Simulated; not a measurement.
# What HF and r²SCAN cost for LiSiHOF

LiSiHOF has 5 atoms, and is taken here with a charge of +1 and with spin multiplicity 1. A run at the r²SCAN-D4/def2-SVP level (60 basis functions) needed 4.2 s, on 1 thread of an AMD EPYC (Zen 3).

Neighbour distances: Si–O 1.52 Å, Li–F 1.58 Å, O–H 1.04 Å. No bond of normal length joins LiF and SiHO, which come within 1.40 Å. Single points, run with an electronic-structure code. Hardware for each run: 1 thread of an AMD EPYC (Zen 3).
- r²SCAN-D4 (def2-SVP, 60 functions; no search from other starts): 4.2 s; energy −472.18171 hartree
- HF (STO-3G, 25 functions): 0.85 s; energy −465.29779 hartree

No ratio is drawn from the two times, since the runs differ in settings.

The r²SCAN-D4/def2-SVP run was launched with `dft run input.yaml --threads 1 --pin off --max-ram 2610MiB --events-out events.jsonl --progress --plain --runs-dir runs`.

Each time is the wall time of a single run on a shared host, where other jobs can slow it. The times of the program are those of a development build of December 2026. Unless noted, its times include a search for a lower state from other starts. The results hold for the settings shown, and need not be converged.
